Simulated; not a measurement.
# C3H5ClF2: results and run times by method

C3H5ClF2 (SMILES FCCC(F)Cl) has 11 atoms, and is taken here as neutral and with spin multiplicity 1. A run at the r²SCAN-D4/def2-SVP level (113 basis functions) needed 2.3 s, on 2 threads of an Arm Neoverse V2. Every run below took under ten seconds.

Neighbour distances: C–Cl 1.78 Å, C–F 1.36 to 1.37 Å, C–C 1.52 to 1.53 Å, C–H 1.09 to 1.10 Å. Single points, run with an electronic-structure code. Each one ran with 2 threads of an Arm Neoverse V2.

| Method | Basis | Energy (hartree) | Wall time | Notes |
| --- | --- | --- | --- | --- |
| r²SCAN-D4 | def2-SVP (113 functions) | −776.63311 | 2.3 s | no search from other starts |
| HF | STO-3G (39 functions) | −765.78028 | 0.18 s |  |

No ratio is drawn from the two times, since the runs differ in settings.

The r²SCAN-D4/def2-SVP run was launched with `dft run input.yaml --threads 2 --pin off --max-ram 4350MiB --events-out events.jsonl --progress --plain --runs-dir runs`.

Each time is the wall time of a single run on a host shared with other jobs, which makes it rough. The program was a development build of December 2026, and later builds may differ in speed. Unless noted, its times include a search for a lower state from other starts. Results belong to these settings; their convergence is not shown here.
